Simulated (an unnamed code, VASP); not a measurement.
Mg at 5 levels of theory: results, times and hardware

The system is a crystal of composition Mg.

Starting cell: 1 atom, space group Fm-3m, edges of 3.174 Å, angles of 60°, 22.61 Å³ per atom. Relaxations of cell and atoms, computed with the unnamed code. Settings: no spin polarisation.

Method     Basis                      k mesh    Relaxed volume (Å³/atom)  Gap (eV)  Wall time  Hardware                                       Notes
LDA        PAW, 420 eV                10×10×10  21.75                     none      1.9 s      2 threads, Arm Neoverse V1
PBE        PAW, 420 eV                10×10×10  23.10                     none      2.2 s      2 threads, Arm Neoverse V1
r²SCAN     PAW, 500 eV                10×10×10  22.71                     none      3.5 s      2 threads, Arm Neoverse V1                     also fields on a grid
CAM-B3LYP  PAW (another set), 408 eV  7×7×7     22.58                     –         31 s       1 thread, Intel Xeon 6975P-C (Granite Rapids)  also fields on a grid

No ratio to PBE is drawn for r²SCAN or CAM-B3LYP, since the runs differ in hardware or settings.

The cell is the same as at the start above. Single points, computed with VASP 6.6.1. Settings: plane waves to 520 eV with PAW (Mg); no spin polarisation. Each one ran with 1 MPI rank on an AMD EPYC 7R13 (Zen 3).

Method  k mesh    Gap (eV)  Pressure (GPa)  Notes
PBE     8×8×8     none      0.8
r²SCAN  11×11×11  none      0.0
B3LYP   7×7×7     none      0.9             also fields on a grid

Each step of the B3LYP run was launched with:
    mpirun -np 1 vasp_std > vasp.out

Times are wall-clock times, each measured once on a host shared with other jobs, which makes it rough. The unnamed code was a development build of December 2026, and later builds may differ in speed. The results hold for the settings shown, and need not be converged.
